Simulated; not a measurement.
# C3H11ClOSi2: results and run times by method

C3H11ClOSi2 (SMILES CCC[SiH2]O[SiH2]Cl) has 18 atoms, and is taken here as neutral and with spin multiplicity 1. A run at the CCSD(T)/def2-SVP level (165 basis functions) took 52 s, on 4 threads of an Arm Neoverse V1. Every run below took under a minute.

Neighbour distances include: Si–Cl 2.09 Å, Si–O 1.65 to 1.69 Å, Si–C 1.89 Å, C–C 1.53 to 1.54 Å. Single points, computed with an electronic-structure code. Hardware for each run: 4 threads of an Arm Neoverse V1.

| Method | Basis | Energy (hartree) | Correlation energy (hartree) | Wall time | Notes |
| --- | --- | --- | --- | --- | --- |
| MP2 | def2-TZVPP (404 functions) | −1233.70993 | −1.20054 | 16 s | 19 frozen orbitals |
| CCSD(T) | def2-SVP (165 functions) | −1232.97570 | −1.06024 | 52 s | 19 frozen orbitals |

No cost ratio is given, since the runs differ in settings.

Another geometry was used too. Neighbour distances include: Si–Cl 2.01 Å, Si–O 1.61 to 1.63 Å, Si–C 1.90 Å, C–C 1.52 to 1.53 Å. Single point, run with an electronic-structure code. Settings: def2-SVP (165 functions); no search from other starts. r²SCAN-D4 took 3.0 s on 4 threads of an Arm Neoverse V1. Result: energy −1234.81728 hartree.

The CCSD(T)/def2-SVP run was launched with `dft run input.yaml --threads 4 --pin off --max-ram 7830MiB --events-out events.jsonl --progress --plain --runs-dir runs`.

Each time is the wall time of a single run on a host shared with other jobs, which makes it rough. The program was a development build of December 2026, and later builds may differ in speed. Unless noted, its times include a search for a lower state from other starts. The results hold for the settings shown, and need not be converged.
